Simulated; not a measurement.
# C9H17O4Ta: results and run times by method

C9H17O4Ta has 31 atoms, and is taken here with a charge of +1 and with spin multiplicity 2. A run at the PBE0-D4/def2-SVP level (299 basis functions) finished in 3.1 min, on 4 threads of an Arm Neoverse V2.

Neighbour distances include: Ta–O 1.94 Å, Ta–C 2.47 to 2.50 Å, C–O 1.38 to 1.39 Å, C–C 1.41 to 1.42 Å. Single points, run with an electronic-structure code. Settings: def2-SVP (299 functions); unrestricted; no search from other starts; core potential. Each one ran with 4 threads of an Arm Neoverse V2.
- PBE-D4 (started from an earlier run): 22 s; energy −709.76884 hartree
- PBE0-D4: 3.1 min; energy −709.74177 hartree

No cost ratio is given, since the runs differ in settings.

The PBE0-D4 run was launched with `dft run in.yaml --threads 4 --pin off --events-out ev --progress --plain --max-ram 6963MiB`.

Each time is the wall time of a single run on a host shared with other jobs, which makes it rough. The times of the program are those of a development build of December 2026. The results hold for the settings shown, and need not be converged.
